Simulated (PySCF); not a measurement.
What CAM-B3LYP and PBE0 cost for C5H2F2N2

C5H2F2N2 (SMILES N#CC(F)=C(C#N)CF) has 11 atoms, and is taken here as neutral and with spin multiplicity 1. A TDDFT calculation at the PBE0/def2-SVPD level (202 basis functions) needed 28 s in PySCF, on 1 thread of an Arm Neoverse V1. Every run below took under a minute.

Neighbour distances: C–F 1.34 to 1.36 Å, C–N 1.14 Å, C–C 1.35 to 1.50 Å, C–H 1.10 Å. TDDFT calculations with polarisability, computed with PySCF 2.14.0 (with in-house routines). Settings: def2-SVPD (202 functions); density fitting. Hardware for each run: 1 thread of an Arm Neoverse V1.

Method     Lowest singlet excitation (eV)  HOMO–LUMO gap (eV)  Wall time  Notes
CAM-B3LYP  5.52                            8.00                33 s       3 singlets and 5 triplets
PBE0       5.40                            5.64                28 s       6 singlets and 2 triplets

No cost ratio is given, since the runs differ in settings.

Each time is the wall time of a single run on a shared host, where other jobs can slow it. The results hold for the settings shown, and need not be converged.
